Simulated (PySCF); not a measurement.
C5H6FN: results and run times by method

C5H6FN (SMILES CC(=CC#N)CF) has 13 atoms, and is taken here as neutral and with spin multiplicity 1. An NMR calculation at the PBE0/pcSseg-1 level (149 basis functions) took 14 s in PySCF, on 1 thread of an Arm Neoverse V1. Every run below took under a minute.

Neighbour distances: C–F 1.37 Å, C–N 1.15 Å, C–C 1.34 to 1.50 Å, C–H 1.08 to 1.10 Å. NMR calculations, computed with PySCF 2.14.0 (with in-house routines). Settings: pcSseg-1 (149 functions); density fitting. Each run used 1 thread of an Arm Neoverse V1.

Method  Mean C shielding (ppm)  Mean H shielding (ppm)  HOMO–LUMO gap (eV)  Wall time  Notes
LDA     79.0                    27.30                   4.32                19 s
PBE0    86.4                    27.85                   6.42                14 s       also field gradients

No cost ratio is given, since the runs differ in settings.

Each time is the wall time of a single run on a host shared with other jobs, which makes it rough. Results belong to these settings; their convergence is not shown here.
